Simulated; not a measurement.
What PBE and r²SCAN cost for CrB3P4

The system is a crystal of composition CrB3P4. A run at the r²SCAN level (8 atoms, 6×6×6 k mesh) needed 35 s, on 1 thread of an Intel Xeon Platinum 8488C (Sapphire Rapids).

Cell: 8 atoms, space group P-43m, edges of 4.771 Å, angles of 90°, 13.57 Å³ per atom. Single points with forces, stress and populations, computed with an electronic-structure code. Settings: spin-polarised. Each run used 1 thread of an Intel Xeon Platinum 8488C (Sapphire Rapids).

Method  Basis        k mesh  Gap (eV)  Pressure (GPa)  Largest force (eV/Å)  Net moment (μB)  Wall time
PBE     PAW, 420 eV  4×4×4   none      0.1             0.008                 2.72             6.5 s
r²SCAN  PAW, 500 eV  6×6×6   none      0.1             0.125                 2.92             35 s

No cost ratio is given, since the runs differ in settings.

The r²SCAN run was launched with:
    dft run input.yaml --threads 1 --pin off --max-ram 2560MiB --backend cpu --events-out ev --progress --plain --runs-dir out

Each time is the wall time of a single run on a shared host, where other jobs can slow it. The program was a development build of December 2026, and later builds may differ in speed. With spin, its times can include a search for a lower state. Some runs may not have reached the lowest state. Results belong to these settings; their convergence is not shown here.
